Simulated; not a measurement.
# In15AlAs16: results and run times by method

The system is a periodic cell of composition In15AlAs16. A run at the HSE06 level (128 atoms, 1×1×1 k mesh) needed 5.4 min, on one NVIDIA GB300 GPU and 8 threads of an Arm Neoverse V2. Every run below took under ten minutes.

Cell: 128 atoms, space group P1, edges of 17.137 Å, angles of 60°, 27.80 Å³ per atom. Single point with forces, populations and analysis of states, run with an electronic-structure code. Settings: plane waves to 420 eV with PAW; a 1×1×1 k mesh; no spin polarisation. HSE06 took 5.4 min on one NVIDIA GB300 GPU and 8 threads of an Arm Neoverse V2. Result: gap 0.60 eV, largest force 0.081 eV/Å.

Starting cell: 128 atoms, space group P1, edges of 17.147 Å, angles of 60°, 27.85 Å³ per atom. Relaxation of the atoms and part of the cell, run with an electronic-structure code. Further output: populations. Settings: plane waves to 420 eV with PAW; a 1×1×1 shifted k mesh; no spin polarisation. PBEsol took 19 s on one NVIDIA GB300 GPU and 8 threads of an Arm Neoverse V2. Result: relaxed volume 27.80 Å³/atom, gap 1.12 eV.

The HSE06 run was launched with `dft run in.yaml --threads 8 --pin off --max-ram 118750MiB --runs-dir r --events-out ev --progress --plain --backend cuda --devices 0,`.

Times are wall-clock times, each measured once on a shared host, where other jobs can slow it. Other jobs may have used the GPU too. The times of the program are those of a development build of December 2026. Gaps are read on the k mesh, which can miss the band edges. Results belong to these settings; their convergence is not shown here.
